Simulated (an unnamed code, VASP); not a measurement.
Timings for InGeCl5: r²SCAN

The system is a crystal of composition InGeCl5. A relaxation of cell and atoms at the r²SCAN+rVV10 level (7 atoms, 6×6×4 k mesh) took 39 min in VASP, with 1 MPI rank on an AMD EPYC (Zen 5).

Starting cell: 7 atoms, space group P4/mmm, edges of 4.569, 4.569 and 7.066 Å, angles of 90°, 21.07 Å³ per atom. Relaxation of cell and atoms, run with VASP 6.6.1. Settings: plane waves to 600 eV with PAW (Cl, Ge_d, In_d); a 6×6×4 k mesh; no spin polarisation. r²SCAN+rVV10 took 39 min with 1 MPI rank on an AMD EPYC (Zen 5). Result: relaxed volume 21.50 Å³/atom, no gap.

The time of r²SCAN+rVV10 includes a first step with PBE, which took 2.2 min.

Starting cell: 7 atoms, space group P1, edges of 4.402, 4.535 and 7.471 Å, angles of 90.8°, 91.2° and 90.9°, 21.29 Å³ per atom. Relaxation of cell and atoms, run with the unnamed code. Settings: plane waves to 420 eV with PAW; a 4×4×2 k mesh; no spin polarisation; PBEsol. Result: relaxed volume 28.84 Å³/atom, gap 2.64 eV.

Each step of the r²SCAN+rVV10 run was launched with:
    mpirun -np 1 vasp_std > vasp.out

Each time is the wall time of a single run on a host shared with other jobs, which makes it rough. Gaps are read on the k mesh, which can miss the band edges. Results belong to these settings; their convergence is not shown here.
